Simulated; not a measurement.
# C23H30: results and run times by method

C23H30 has 53 atoms, and is taken here with a charge of +1 and with spin multiplicity 2. A run at the PBE0-D4/def2-TZVP level (893 basis functions) finished in 12 s, on one NVIDIA H100 GPU and 4 threads of an AMD EPYC 7R13 (Zen 3). Every run below took under a minute.

Neighbour distances: C–C 1.40 to 1.54 Å, C–H 1.10 to 1.11 Å. Single points, run with an electronic-structure code. Settings: def2-TZVP (893 functions); unrestricted; no search from other starts; density fitting. Each one ran with one NVIDIA H100 GPU and 4 threads of an AMD EPYC 7R13 (Zen 3).
- PBE-D4 (started from an earlier run): 7.5 s; energy −893.42176 hartree
- BHLYP-D4 (started from an earlier run): 14 s; energy −894.04953 hartree
- PBE0-D4: 12 s; energy −893.52721 hartree

No ratio to PBE-D4 is drawn for BHLYP-D4 or PBE0-D4, because of different settings or a start from an earlier run.

The PBE0-D4 run was launched with `dft run in.yaml --threads 4 --pin off --events-out ev --progress --plain --max-ram 46080MiB --backend cuda --devices 0, --max-vram 37GiB`.

Times are wall-clock times, each measured once on a shared host, where other jobs can slow it. Other jobs may have used the GPU too. The program was a development build of December 2026, and later builds may differ in speed. The results hold for the settings shown, and need not be converged.
